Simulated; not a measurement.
C2H6FInO at 2 levels of theory: results, times and hardware

C2H6FInO has 11 atoms, and is taken here with a charge of −1 and with spin multiplicity 2. A run at the B2PLYP/ANO-RCC-VTZP level (272 basis functions) took 84 s, on 4 threads of an Intel Xeon Platinum 8581C (Emerald Rapids).

Neighbour distances include: In–O 1.98 Å, In–C 2.18 Å, C–F 1.39 Å, C–O 1.40 Å. Single point with forces, run with an electronic-structure code. Settings: ANO-RCC-VTZP (272 functions); unrestricted. B2PLYP (22 frozen orbitals) took 84 s on 4 threads of an Intel Xeon Platinum 8581C (Emerald Rapids). Result: energy −6135.32599 hartree.

Another geometry was used too. Neighbour distances include: In–O 1.98 Å, In–C 2.23 Å, C–F 1.37 Å, C–O 1.44 Å. The geometry need not be a minimum. Single point with forces, computed with an electronic-structure code. Settings: def2-mTZVPP (152 functions); unrestricted; core potential. RPBE-D3(BJ) took 9.0 s on 4 threads of an Intel Xeon Platinum 8581C (Emerald Rapids). Result: energy −445.16370 hartree.

The B2PLYP/ANO-RCC-VTZP run was launched with:
    dft run in.yaml --threads 4 --pin off --events-out ev --progress --plain --max-ram 10444MiB

Times are wall-clock times, each measured once on a shared host, where other jobs can slow it. The times of the program are those of a development build of December 2026. Unless noted, its times include a search for a lower state from other starts. The results hold for the settings shown, and need not be converged.
